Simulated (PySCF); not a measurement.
# C7H13N: results and run times by method

C7H13N (SMILES CCCC1CC=NC1) has 21 atoms, and is taken here as neutral and with spin multiplicity 1. An NMR calculation at the PBE0/pcSseg-1 level (201 basis functions) needed 86 s in PySCF, on 1 thread of an Intel Xeon at 2.5 GHz.

Neighbour distances: C–N 1.27 to 1.45 Å, C–C 1.50 to 1.55 Å, C–H 1.10 to 1.11 Å. TDDFT calculation with polarisability, computed with PySCF 2.14.0 (with in-house routines). Settings: def2-SVPD (264 functions); density fitting; continuum solvent, benzene. CAM-B3LYP (6 singlets) took 2.4 min on 1 thread of an Intel Xeon at 2.5 GHz. Result: lowest singlet excitation 5.53 eV, HOMO–LUMO gap 10.08 eV.

The geometry is the same as above. NMR calculation, run with PySCF 2.14.0 (with in-house routines). Settings: pcSseg-1 (201 functions); density fitting; continuum solvent, benzene. PBE0 took 86 s on 1 thread of an Intel Xeon at 2.5 GHz. Result: mean C shielding 125.7 ppm, mean H shielding 29.01 ppm, HOMO–LUMO gap 7.56 eV.

Times are wall-clock times, each measured once on a host shared with other jobs, which makes it rough. Results belong to these settings; their convergence is not shown here.
